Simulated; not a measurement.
# The cost of calculations on Be4Se5

Be4Se5 has 9 atoms, and is taken here with a charge of −1 and with spin multiplicity 2. A run at the PBE0-D4/def2-TZVPD level (373 basis functions) took 18 s, on one NVIDIA H100 GPU and 2 threads of an AMD EPYC 7R13 (Zen 3). Every run below took under a minute.

Neighbour distances: Se–Se 2.38 Å, Be–Se 2.13 to 2.22 Å, Be–Be 2.34 Å. Single points, run with an electronic-structure code. Settings: def2-TZVPD (373 functions); unrestricted; no search from other starts. Hardware for each run: one NVIDIA H100 GPU and 2 threads of an AMD EPYC 7R13 (Zen 3).
- BLYP-D4 (started from an earlier run): 14 s; energy −12067.41485 hartree
- PBE-D4 (started from an earlier run): 13 s; energy −12065.35533 hartree
- PBE0-D4: 18 s; energy −12065.76026 hartree

No ratio to PBE-D4 is drawn for PBE0-D4, since the runs differ in settings. The highest filled level lies above zero in at least one run, where the extra charge is then held only by the finite basis.

The PBE0-D4 run was launched with `dft run in.yaml --threads 2 --pin off --events-out ev --progress --plain --max-ram 32768MiB --backend cuda --devices 0, --max-vram 18GiB`.

Each time is the wall time of a single run on a host shared with other jobs, which makes it rough. Other jobs may have used the GPU too. The program was a development build of December 2026, and later builds may differ in speed. The results hold for the settings shown, and need not be converged.
